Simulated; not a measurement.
# What PBE and r²SCAN cost for Cs2TlSbBr6

The system is a crystal of composition Cs2TlSbBr6. A run at the r²SCAN level (10 atoms, 4×4×4 k mesh) took 37 s, on 2 threads of an Arm Neoverse V2. Every run below took under a minute.

Cell: 10 atoms, space group Fm-3m, edges of 8.464 Å, angles of 60°, 42.87 Å³ per atom. Single points with forces and stress, run with an electronic-structure code. Settings: a 4×4×4 k mesh; no spin polarisation.
- PBE (plane waves to 420 eV with PAW): 17 s on 1 thread of an Intel Xeon at 2.8 GHz (Skylake/Cascade Lake); gap 1.25 eV, pressure 0.0 GPa, largest force 0.009 eV/Å
- PBEsol (plane waves to 500 eV with PAW; also Bader charges and fields on a grid): 32 s on 2 threads of an Arm Neoverse V2; gap 1.18 eV, pressure −1.2 GPa, largest force 0.061 eV/Å
- r²SCAN (plane waves to 500 eV with PAW; also Bader charges and fields on a grid): 37 s on 2 threads of an Arm Neoverse V2; gap 1.49 eV, pressure −0.6 GPa, largest force 0.047 eV/Å

No ratio to PBE is drawn for r²SCAN, since the runs differ in hardware and settings. From PBEsol to r²SCAN the gap goes from 1.18 to 1.49 eV.

The r²SCAN run was launched with `dft run input.yaml --threads 2 --pin off --max-ram 4096MiB --backend cpu --events-out ev --progress --plain --runs-dir out`.

Times are wall-clock times, each measured once on a shared host, where other jobs can slow it. The program was a development build of December 2026, and later builds may differ in speed. Gaps are read on the k mesh, which can miss the band edges. The results hold for the settings shown, and need not be converged.
